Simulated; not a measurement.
# The cost of calculations on NaSiH3F

NaSiH3F has 6 atoms, and is taken here with a charge of +1 and with spin multiplicity 1. A run at the CCSD(T)/def2-TZVPPD level (174 basis functions) needed 21 s, on 2 threads of an Intel Xeon Platinum 8488C (Sapphire Rapids).

Neighbour distances: Si–F 1.67 Å, Na–F 2.15 Å, Si–H 1.47 Å. Single points, computed with an electronic-structure code. Each run used 2 threads of an Intel Xeon Platinum 8488C (Sapphire Rapids).

| Method | Basis | Energy (hartree) | Correlation energy (hartree) | HOMO–LUMO gap (eV) | Wall time | Notes |
| --- | --- | --- | --- | --- | --- | --- |
| PBE-D4 | def2-TZVPPD (174 functions) | −552.98431 | – | – | 1.4 s |  |
| revPBE-D4 | def2-TZVPPD (174 functions) | −553.22211 | – | – | 1.4 s |  |
| B97M-V | def2-TZVPPD (174 functions) | −553.20476 | – | – | 5.5 s |  |
| r²SCAN-D4 | def2-TZVPPD (174 functions) | −553.25850 | – | – | 2.3 s |  |
| HF | STO-3G (26 functions) | −545.22736 | – | – | 0.10 s |  |
| B3LYP-D4 | def2-TZVPPD (174 functions) | −553.39974 | – | – | 2.1 s |  |
| PBE0-D4 | def2-TZVPPD (174 functions) | −553.03370 | – | 8.15 | 1.8 s |  |
| ωB97M-V | def2-TZVPPD (174 functions) | −553.28736 | – | – | 5.5 s |  |
| B2PLYP | def2-TZVPPD (174 functions) | −553.11738 | – | – | 3.2 s | 7 frozen orbitals |
| MP2 | def2-QZVPPD (299 functions) | −552.55449 | −0.60110 | – | 7.0 s | 7 frozen orbitals |
| CCSD(T) | def2-TZVPPD (174 functions) | −552.51829 | −0.58529 | – | 21 s | 7 frozen orbitals |

At the same numerical settings on the same kind of machine, ωB97M-V/def2-TZVPPD took about 3.9 times as long as PBE-D4/def2-TZVPPD, B2PLYP/def2-TZVPPD about 2.3 times and CCSD(T)/def2-TZVPPD about 15 times. No ratio to PBE-D4/def2-TZVPPD is drawn for MP2/def2-QZVPPD, since the runs differ in settings.

The CCSD(T)/def2-TZVPPD run was launched with `dft run in.yaml --threads 2 --pin off --events-out ev --progress --plain --max-ram 5222MiB`.

Times are wall-clock times, each measured once on a host shared with other jobs, which makes it rough. The times of the program are those of a development build of December 2026. Unless noted, its times include a search for a lower state from other starts. The results hold for the settings shown, and need not be converged.
